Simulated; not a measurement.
# The cost of calculations on Si6PO16

The system is a supercell of composition Si6PO16. A run at the HSE06 level (23 atoms, 1×1×1 shifted k mesh) took 55 s, on 8 threads of an Arm Neoverse V2, building on an earlier run.

Cell: 23 atoms, edges of 8.726, 8.726 and 7.186 Å, angles of 65.7°, 65.7° and 48.6°, 15.93 Å³ per atom. Single points with forces, run with an electronic-structure code. Settings: a 1×1×1 shifted k mesh; spin-polarised; total moment held. Hardware for each run: 8 threads of an Arm Neoverse V2.
- LDA (plane waves to 420 eV with PAW (an earlier set)): 2.7 s; gap 0.53 eV, largest force 0.741 eV/Å, net moment 3.00 μB
- PBE (plane waves to 550 eV with PAW (an earlier set)): 5.1 s; gap 0.60 eV, largest force 0.027 eV/Å, net moment 3.00 μB
- r²SCAN (plane waves to 500 eV with PAW (an earlier set)): 8.3 s; gap 1.23 eV, largest force 0.872 eV/Å, net moment 3.00 μB
- HSE06 (plane waves to 420 eV with PAW (an earlier set); started from an earlier run; also populations, field gradients and analysis of states): 55 s; gap 2.81 eV, largest force 1.200 eV/Å, net moment 3.00 μB

No ratio to PBE is drawn for r²SCAN or HSE06, since the runs differ in settings. From LDA to HSE06 the gap goes from 0.53 to 2.81 eV.

The HSE06 run was launched with `dft run input.yaml --threads 8 --pin off --max-ram 19783MiB --backend cpu --events-out ev --progress --plain --runs-dir out`.

Each time is the wall time of a single run on a shared host, where other jobs can slow it. The program was a development build of December 2026, and later builds may differ in speed. With spin, its times can include a search for a lower state. Gaps lie between the cell's highest filled and lowest empty level on the k mesh. The 1×1×1 mesh is coarse, and a denser one would cost more. The results hold for the settings shown, and need not be converged.
